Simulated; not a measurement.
CH5BrGeOSi at 3 levels of theory: results, times and hardware

CH5BrGeOSi (SMILES O=[CH][GeH]([SiH3])[Br]) has 10 atoms, and is taken here as neutral and with spin multiplicity 1. A run at the CCSD(T)/def2-SVP level (135 basis functions) finished in 62 s, on 2 threads of an Intel Xeon at 2.5 GHz (Skylake/Cascade Lake). Every run below took under five minutes.

Neighbour distances include: Ge–Br 2.33 Å, Ge–Si 2.38 Å, Ge–C 2.01 Å, C–O 1.20 Å. Single points, run with an electronic-structure code. Each run used 2 threads of an Intel Xeon at 2.5 GHz (Skylake/Cascade Lake).

Method   Basis                       Energy (hartree)  Correlation energy (hartree)  Wall time  Notes
MP2      def2-TZVPP (270 functions)  −5053.47848       −1.03724                      29 s       25 frozen orbitals
CCSD(T)  def2-SVP (135 functions)    −5052.54625       −0.92757                      62 s       25 frozen orbitals

No cost ratio is given, since the runs differ in settings.

Another geometry was used too. Neighbour distances include: Ge–Br 2.32 Å, Ge–Si 2.39 Å, Ge–C 2.03 Å, C–O 1.20 Å. Single point, run with an electronic-structure code. Settings: def2-SVP (135 functions); no search from other starts. r²SCAN-D4 took 5.4 s on 2 threads of an Intel Xeon at 2.5 GHz (Skylake/Cascade Lake). Result: energy −5056.15106 hartree, HOMO–LUMO gap 3.31 eV.

The CCSD(T)/def2-SVP run was launched with:
    dft run input.yaml --threads 2 --pin off --max-ram 5220MiB --events-out events.jsonl --progress --plain --runs-dir runs

Each time is the wall time of a single run on a shared host, where other jobs can slow it. The times of the program are those of a development build of December 2026. Unless noted, its times include a search for a lower state from other starts. The results hold for the settings shown, and need not be converged.
